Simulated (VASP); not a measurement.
# Li3HSe: results and run times by method

The system is a crystal of composition Li3HSe. A relaxation of cell and atoms at the r²SCAN level (5 atoms, 6×6×6 k mesh) took 8.0 min in VASP, with 1 MPI rank on an Intel Xeon. Every run below took under ten minutes.

Starting cell: 5 atoms, space group Pm-3m, edges of 3.974 Å, angles of 90°, 12.56 Å³ per atom. Relaxations of cell and atoms, run with VASP 6.6.1. Settings: no spin polarisation.
- LDA (plane waves to 750 eV with PAW (H, Li_sv, Se); 6×6×6 mesh): 42 s with 1 MPI rank on an Intel Xeon; relaxed volume 11.32 Å³/atom, gap 3.62 eV
- PBE (plane waves to 750 eV with PAW (H, Li_sv, Se); 6×6×6 mesh): 38 s with 1 MPI rank on an Intel Xeon; relaxed volume 12.24 Å³/atom, gap 3.44 eV
- r²SCAN (plane waves to 830 eV with PAW (H, Li_sv, Se); 6×6×6 mesh): 8.0 min with 1 MPI rank on an Intel Xeon; relaxed volume 12.12 Å³/atom, gap 4.33 eV
- r²SCAN (plane waves to 600 eV with PAW (H, Li_sv, Se); 8×8×8 mesh): 4.3 min with 1 MPI rank on an Intel Xeon Platinum 8375C (Ice Lake); relaxed volume 12.05 Å³/atom, gap 4.37 eV

No ratio to PBE is drawn for r²SCAN (6×6×6 mesh) or r²SCAN (8×8×8 mesh), since the runs differ in hardware or settings. The time of r²SCAN (6×6×6 mesh) includes a first relaxation with PBE, which took 67 s.

Each step of the r²SCAN (6×6×6 mesh) run was launched with `mpirun -np 1 vasp_std > vasp.out`.

Times are wall-clock times, each measured once on a shared host, where other jobs can slow it. Gaps are read on the k mesh, which can miss the band edges. Results belong to these settings; their convergence is not shown here.
